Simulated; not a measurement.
# How long does CCSD(T) take for C5ClO5Re?

C5ClO5Re (SMILES [O+]#[C][Re-5]([Cl])([C]#[O+])([C]#[O+])([C]#[O+])[C]#[O+]) has 12 atoms, and is taken here as neutral and with spin multiplicity 1. A run at the CCSD(T)/def2-TZVPP level (408 basis functions) needed 44 s, on one NVIDIA H100 GPU and 4 threads of an AMD EPYC 7R13 (Zen 3).

Neighbour distances: Re–Cl 2.46 Å, Re–C 1.94 to 2.01 Å, C–O 1.13 to 1.14 Å. Single points, computed with an electronic-structure code. Settings: core potential. Hardware for each run: one NVIDIA H100 GPU and 4 threads of an AMD EPYC 7R13 (Zen 3).

| Method | Basis | Energy (hartree) | Correlation energy (hartree) | HOMO–LUMO gap (eV) | Dipole (D) | Wall time | Notes |
| --- | --- | --- | --- | --- | --- | --- | --- |
| LDA | def2-TZVPP (408 functions) | −1099.66820 | – | 2.67 | – | 3.8 s |  |
| revPBE-D4 | def2-TZVPP (408 functions) | −1105.51104 | – | 2.79 | – | 3.7 s |  |
| B97M-V | def2-TZVPP (408 functions) | −1105.38120 | – | 3.22 | – | 3.9 s |  |
| r²SCAN-D4 | def2-TZVPP (408 functions) | −1105.35832 | – | 3.12 | 2.69 | 4.3 s | also forces |
| BHLYP-D4 | def2-TZVPP (408 functions) | −1105.16917 | – | 6.75 | – | 4.3 s |  |
| HSE06-D4 | def2-TZVPP (408 functions) | −1104.80727 | – | 3.99 | – | 4.9 s |  |
| PBE0-D4 | def2-TZVPP (408 functions) | −1104.84033 | – | 4.75 | – | 2.7 s |  |
| PBE-QIDH | def2-TZVPP (408 functions) | −1104.56362 | – | – | – | 6.5 s | 15 frozen orbitals |
| MP2 | def2-QZVPP (728 functions) | −1104.02455 | −2.86244 | – | – | 10 s | 15 frozen orbitals |
| RPA@PBE | def2-TZVPP (408 functions) | −1104.78464 | −3.83170 | – | – | 5.5 s | 15 frozen orbitals |
| CCSD(T) | def2-TZVPP (408 functions) | −1103.82823 | −2.70314 | – | – | 44 s | 15 frozen orbitals |

No ratio to LDA/def2-TZVPP is drawn for the higher levels, because of different settings or a GPU on a shared host.

The CCSD(T)/def2-TZVPP run was launched with `dft run in.yaml --threads 4 --pin off --events-out ev --progress --plain --max-ram 46080MiB --backend cuda --devices 0, --max-vram 37GiB`.

Times are wall-clock times, each measured once on a shared host, where other jobs can slow it. Other jobs may have used the GPU too. The program was a development build of December 2026, and later builds may differ in speed. Unless noted, its times include a search for a lower state from other starts. The results hold for the settings shown, and need not be converged.
